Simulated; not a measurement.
# Be9: results and run times by method

Be9 has 9 atoms, and is taken here as neutral and with spin multiplicity 3, which need not be its ground state. A run at the PBE0/def2-TZVP level (171 basis functions) needed 11 s, on 4 threads of an Arm Neoverse V2. Every run below took under a minute.

Neighbour distances: Be–Be 2.10 to 2.23 Å. Single points, computed with an electronic-structure code. Settings: def2-TZVP (171 functions); unrestricted; no search from other starts. Each run used 4 threads of an Arm Neoverse V2.
- PBE (started from an earlier run): 7.5 s; energy −132.30259 hartree
- r²SCAN (started from an earlier run): 18 s; energy −132.48965 hartree
- PBE0: 11 s; energy −132.33880 hartree

No ratio to PBE is drawn for r²SCAN or PBE0, because of different settings or a start from an earlier run.

The PBE0 run was launched with `dft run in.yaml --threads 4 --pin off --events-out ev --progress --plain --max-ram 3916MiB`.

Times are wall-clock times, each measured once on a host shared with other jobs, which makes it rough. The times of the program are those of a development build of December 2026. Results belong to these settings; their convergence is not shown here.
